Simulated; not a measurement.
C3H10GaN: results and run times by method

C3H10GaN (SMILES C=[C](C)[GaH2-][NH3+]) has 15 atoms, and is taken here as neutral and with spin multiplicity 1. A run at the r²SCAN-D4/def2-SVP level (138 basis functions) needed 1.6 s, on 4 threads of an Arm Neoverse V2.

Neighbour distances include: Ga–N 2.19 Å, Ga–C 2.01 Å, C–C 1.33 to 1.50 Å, Ga–H 1.56 Å. Single points, run with an electronic-structure code. Hardware for each run: 4 threads of an Arm Neoverse V2.

Method     Basis                     Energy (hartree)  Wall time  Notes
r²SCAN-D4  def2-SVP (138 functions)  −2099.43486       1.6 s      no search from other starts
HF         STO-3G (48 functions)     −2072.62601       0.18 s

No ratio is drawn from the two times, since the runs differ in settings.

The r²SCAN-D4/def2-SVP run was launched with:
    dft run input.yaml --threads 4 --pin off --max-ram 7830MiB --events-out events.jsonl --progress --plain --runs-dir runs

Times are wall-clock times, each measured once on a host shared with other jobs, which makes it rough. The times of the program are those of a development build of December 2026. Unless noted, its times include a search for a lower state from other starts. Results belong to these settings; their convergence is not shown here.
